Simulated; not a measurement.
# C4H6N2Si: results and run times by method

C4H6N2Si (SMILES C=C(C#N)C=N[SiH3]) has 13 atoms, and is taken here as neutral and with spin multiplicity 1. A run at the r²SCAN-D4/def2-SVP level (132 basis functions) finished in 1.6 s, on 4 threads of an Arm Neoverse V1. Every run below took under ten seconds.

Neighbour distances include: Si–N 1.72 Å, C–N 1.15 to 1.25 Å, C–C 1.34 to 1.47 Å, Si–H 1.46 to 1.47 Å. Single points, run with an electronic-structure code. Hardware for each run: 4 threads of an Arm Neoverse V1.
- r²SCAN-D4 (def2-SVP, 132 functions; no search from other starts): 1.6 s; energy −554.50157 hartree
- HF (STO-3G, 45 functions): 0.16 s; energy −546.11025 hartree

No ratio is drawn from the two times, since the runs differ in settings.

The r²SCAN-D4/def2-SVP run was launched with `dft run input.yaml --threads 4 --pin off --max-ram 7830MiB --events-out events.jsonl --progress --plain --runs-dir runs`.

Each time is the wall time of a single run on a shared host, where other jobs can slow it. The times of the program are those of a development build of December 2026. Unless noted, its times include a search for a lower state from other starts. Results belong to these settings; their convergence is not shown here.
